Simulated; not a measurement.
How long does r²SCAN take for Ti3Pd?

The system is a crystal of composition Ti3Pd. A relaxation of cell and atoms at the r²SCAN level (8 atoms, 8×8×8 k mesh) took 2.1 min, on 1 thread of a virtual AMD Turin (Zen 5).

Starting cell: 8 atoms, space group Pm-3n, edges of 5.058 Å, angles of 90°, 16.17 Å³ per atom. Relaxations of cell and atoms, run with an electronic-structure code. Settings: an 8×8×8 k mesh; no spin polarisation.

Method  Basis        Relaxed volume (Å³/atom)  Gap (eV)  Wall time  Hardware
PBE     PAW, 420 eV  16.24                     none      91 s       1 thread, Arm Neoverse V1
r²SCAN  PAW, 500 eV  16.02                     none      2.1 min    1 thread, virtual AMD Turin (Zen 5)

No ratio is drawn from the two times, since the runs differ in hardware and settings.

The r²SCAN run was launched with:
    dft run input.yaml --threads 1 --pin off --max-ram 3072MiB --backend cpu --events-out ev --progress --plain --runs-dir out

Times are wall-clock times, each measured once on a host shared with other jobs, which makes it rough. The program was a development build of December 2026, and later builds may differ in speed. The results hold for the settings shown, and need not be converged.
